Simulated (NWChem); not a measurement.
# The cost of calculations on FeF4

FeF4 (SMILES [F][Fe-]([F])([F])[F]) has 5 atoms, and is taken here with a charge of −1 and with spin multiplicity 6, which need not be its ground state. A run at the B3LYP/6-31G* level (99 basis functions) took 84 s in NWChem, on 1 thread of an AMD EPYC 9R14 (Zen 4).

Neighbour distances: Fe–F 1.93 Å. Single points with forces, computed with NWChem 7.3.0. Settings: unrestricted. Each one ran with 1 thread of an AMD EPYC 9R14 (Zen 4).

| Method | Basis | Energy (hartree) | Wall time | Notes |
| --- | --- | --- | --- | --- |
| HF | 3-21G (63 functions) | −1652.12325 | 8.7 s |  |
| B3LYP | 6-31G* (99 functions) | −1663.17223 | 84 s | Cartesian functions |

No cost ratio is given, since the runs differ in settings.

The B3LYP/6-31G* run was launched with `nwchem input.nw > input.out`.

Times are wall-clock times, each measured once on a shared host, where other jobs can slow it. Results belong to these settings; their convergence is not shown here.
